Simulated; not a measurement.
# The cost of calculations on TaGa62O96

The system is a supercell of composition TaGa62O96. A run at the r²SCAN level (159 atoms, 1×1×1 k mesh) finished in 12 s, on one NVIDIA H100 GPU and 4 threads of an AMD EPYC 7R13 (Zen 3). Every run below took under a minute.

Cell: 159 atoms, edges of 12.456, 12.333 and 11.754 Å, angles of 90°, 103.7° and 90°, 11.03 Å³ per atom. Single points with forces, run with an electronic-structure code. Settings: a 1×1×1 k mesh; spin-polarised; total moment held. Each run used one NVIDIA H100 GPU and 4 threads of an AMD EPYC 7R13 (Zen 3).

| Method | Basis | Gap (eV) | Largest force (eV/Å) | Net moment (μB) | Wall time | Notes |
| --- | --- | --- | --- | --- | --- | --- |
| PBE | PAW (an earlier set), 420 eV | 0.15 | 0.037 | 1.00 | 4.0 s | started from an earlier run |
| r²SCAN | PAW (an earlier set), 500 eV | 0.20 | 0.467 | 1.00 | 12 s |  |

No cost ratio is given, since the runs differ in settings.

Each time is the wall time of a single run on a shared host, where other jobs can slow it. Other jobs may have used the GPU too. The times of the program are those of a development build of December 2026. With spin, its times can include a search for a lower state. Gaps lie between the cell's highest filled and lowest empty level on the k mesh. The results hold for the settings shown, and need not be converged.
